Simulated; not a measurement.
# The cost of calculations on Hg4ZnTe5

The system is a crystal of composition Hg4ZnTe5. A relaxation of cell and atoms at the r²SCAN+rVV10 level (10 atoms, 6×6×6 k mesh) took 2.1 min, on 4 threads of an Arm Neoverse V1. Every run below took under five minutes.

Starting cell: 10 atoms, space group R-3m, edges of 17.473 Å, angles of 13.7°, 26.15 Å³ per atom. Relaxation of cell and atoms, computed with an electronic-structure code. Settings: plane waves to 500 eV with PAW; a 6×6×6 k mesh; no spin polarisation. r²SCAN+rVV10 took 2.1 min on 4 threads of an Arm Neoverse V1. Result: relaxed volume 26.71 Å³/atom, no gap.

Starting cell: 10 atoms, space group R-3m, edges of 18.985 Å, angles of 14.2°, 35.66 Å³ per atom. Relaxation of cell and atoms, run with an electronic-structure code. Further output: fields on a grid. Settings: plane waves to 420 eV with PAW; a 6×6×6 k mesh; no spin polarisation. PBEsol took 3.0 min on 4 threads of an Arm Neoverse V1. Result: relaxed volume 26.15 Å³/atom, no gap.

The r²SCAN+rVV10 run was launched with `dft run input.yaml --threads 4 --pin off --max-ram 4608MiB --backend cpu --events-out ev --progress --plain --runs-dir out`.

Times are wall-clock times, each measured once on a shared host, where other jobs can slow it. The program was a development build of December 2026, and later builds may differ in speed. The results hold for the settings shown, and need not be converged.
